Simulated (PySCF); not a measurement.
C2H2FNaO at 2 levels of theory: results, times and hardware

C2H2FNaO has 7 atoms, and is taken here as neutral and with spin multiplicity 1. A run at the ωB97X-D3(BJ)/ma-def2-TZVP level (188 basis functions) needed 16 s in PySCF, on 1 thread of an Intel Xeon at 2.7 GHz. Every run below took under a minute.

Neighbour distances include: Na–F 2.22 Å, Na–C 2.31 Å, C–F 1.44 Å, C–O 1.22 Å. Single points, computed with PySCF 2.14.0 (with in-house routines). Settings: density fitting. Each one ran with 1 thread of an Intel Xeon at 2.7 GHz.

Method        Basis                         Energy (hartree)  HOMO–LUMO gap (eV)  Dipole (D)  Wall time
BP86-D3(BJ)   def2-SV(P) (75 functions)     −414.50039        1.80                8.94        6.7 s
ωB97X-D3(BJ)  ma-def2-TZVP (188 functions)  −414.91615        6.83                9.90        16 s

No ratio is drawn from the two times, since the runs differ in settings.

Each time is the wall time of a single run on a shared host, where other jobs can slow it. The results hold for the settings shown, and need not be converged.
